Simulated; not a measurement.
# What BLYP and CCSD(T) cost for C4H7Cl

C4H7Cl (SMILES C=CC(C)Cl) has 12 atoms, and is taken here as neutral and with spin multiplicity 1. A run at the CCSD(T)/def2-TZVPP level (264 basis functions) took 3.1 min, on 4 threads of an Arm Neoverse V1. Every run below took under five minutes.

Neighbour distances: C–Cl 1.81 Å, C–C 1.32 to 1.51 Å, C–H 1.08 to 1.09 Å. Single points, computed with an electronic-structure code. Each run used 4 threads of an Arm Neoverse V1.

| Method | Basis | Energy (hartree) | Correlation energy (hartree) | HOMO–LUMO gap (eV) | Dipole (D) | Wall time | Notes |
| --- | --- | --- | --- | --- | --- | --- | --- |
| BLYP-D4 | def2-TZVPP (264 functions) | −616.82365 | – | 5.21 | – | 2.2 s |  |
| revPBE-D4 | def2-TZVPP (264 functions) | −616.78987 | – | 5.27 | – | 2.1 s |  |
| B97M-V | def2-TZVPP (264 functions) | −616.77838 | – | 5.80 | – | 10 s |  |
| r²SCAN-D4 | def2-TZVPP (264 functions) | −616.76414 | – | 5.70 | 2.07 | 5.0 s | also forces |
| HF | aug-cc-pVTZ (395 functions) | −615.10535 | – | – | 2.29 | 9.0 s | also forces |
| CAM-B3LYP-D4 | def2-TZVPP (264 functions) | −616.82066 | – | 9.96 | – | 3.6 s |  |
| HSE06-D4 | def2-TZVPP (264 functions) | −616.53481 | – | 6.68 | – | 3.3 s |  |
| PBE0-D4 | def2-TZVPP (264 functions) | −616.55283 | – | 7.47 | – | 3.2 s |  |
| PBE-QIDH | def2-TZVPP (264 functions) | −616.43925 | – | – | – | 6.5 s | 9 frozen orbitals |
| MP2 | def2-QZVPP (508 functions) | −616.04528 | −0.92524 | – | – | 28 s | 9 frozen orbitals |
| RPA@PBE | def2-TZVPP (264 functions) | −616.48616 | −1.43557 | – | – | 5.5 s | 9 frozen orbitals |
| CCSD(T) | def2-TZVPP (264 functions) | −616.05571 | −0.95559 | – | – | 3.1 min | 9 frozen orbitals |

On like hardware and at like settings, PBE-QIDH/def2-TZVPP took about 3.0 times as long as BLYP-D4/def2-TZVPP, RPA@PBE/def2-TZVPP about 2.6 times and CCSD(T)/def2-TZVPP about 85 times. No ratio to BLYP-D4/def2-TZVPP is drawn for r²SCAN-D4/def2-TZVPP or MP2/def2-QZVPP, since the runs differ in settings.

The CCSD(T)/def2-TZVPP run was launched with `dft run in.yaml --threads 4 --pin off --events-out ev --progress --plain --max-ram 10444MiB`.

Each time is the wall time of a single run on a shared host, where other jobs can slow it. The times of the program are those of a development build of December 2026. Unless noted, its times include a search for a lower state from other starts. The results hold for the settings shown, and need not be converged.
